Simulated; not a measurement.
# How long does r²SCAN take for PdS2?

The system is a crystal of composition PdS2. A run at the r²SCAN level (3 atoms, 15×15×10 k mesh) took 44 s, on 1 thread of an AMD EPYC 9R45 (Zen 5). Every run below took under five minutes.

Cell: 3 atoms, space group P-6m2, edges of 3.588, 3.588 and 4.898 Å, angles of 90°, 90° and 120°, 18.20 Å³ per atom. Single points with forces, stress, bands on a path, DOS, Bader charges, populations and fields on a grid, computed with an electronic-structure code. Settings: a 15×15×10 k mesh; no spin polarisation. Hardware for each run: 1 thread of an AMD EPYC 9R45 (Zen 5).

| Method | Basis | Gap (eV) | Pressure (GPa) | Largest force (eV/Å) | Wall time |
| --- | --- | --- | --- | --- | --- |
| PBE-D3(BJ) | PAW, 420 eV | none | 0.0 | 0.004 | 28 s |
| r²SCAN | PAW, 500 eV | none | 1.9 | 0.337 | 44 s |

No cost ratio is given, since the runs differ in settings.

Starting cell: 6 atoms, space group P6_3/mmc, edges of 3.467, 3.467 and 10.256 Å, angles of 90°, 90° and 120°, 17.79 Å³ per atom. Relaxation of cell and atoms, run with an electronic-structure code. Settings: plane waves to 500 eV with PAW; a 12×12×2 k mesh; no spin polarisation. r²SCAN+rVV10 took 2.0 min on 2 threads of an Arm Neoverse V2. Result: relaxed volume 20.78 Å³/atom, no gap.

The r²SCAN run was launched with `dft run input.yaml --threads 1 --pin off --max-ram 2048MiB --backend cpu --events-out ev --progress --plain --runs-dir out`.

Times are wall-clock times, each measured once on a host shared with other jobs, which makes it rough. The program was a development build of December 2026, and later builds may differ in speed. Results belong to these settings; their convergence is not shown here.
